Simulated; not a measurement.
# How long does r²SCAN take for C2H4AlP?

C2H4AlP (SMILES C[C]1=[P][AlH]1) has 8 atoms, and is taken here as neutral and with spin multiplicity 1. A run at the r²SCAN-D4/def2-SVP level (84 basis functions) took 2.7 s, on 2 threads of an Intel Xeon at 2.5 GHz (Skylake/Cascade Lake). Every run below took under ten seconds.

Neighbour distances include: Al–P 2.27 Å, C–P 1.78 Å, Al–C 1.95 Å, C–C 1.49 Å. Single points, run with an electronic-structure code. Each one ran with 2 threads of an Intel Xeon at 2.5 GHz (Skylake/Cascade Lake).

| Method | Basis | Energy (hartree) | HOMO–LUMO gap (eV) | Wall time | Notes |
| --- | --- | --- | --- | --- | --- |
| r²SCAN-D4 | def2-SVP (84 functions) | −662.00527 | 2.81 | 2.7 s | no search from other starts |
| HF | STO-3G (32 functions) | −652.93539 | – | 0.39 s |  |

No ratio is drawn from the two times, since the runs differ in settings.

The r²SCAN-D4/def2-SVP run was launched with `dft run input.yaml --threads 2 --pin off --max-ram 4350MiB --events-out events.jsonl --progress --plain --runs-dir runs`.

Each time is the wall time of a single run on a host shared with other jobs, which makes it rough. The times of the program are those of a development build of December 2026. Unless noted, its times include a search for a lower state from other starts. The results hold for the settings shown, and need not be converged.
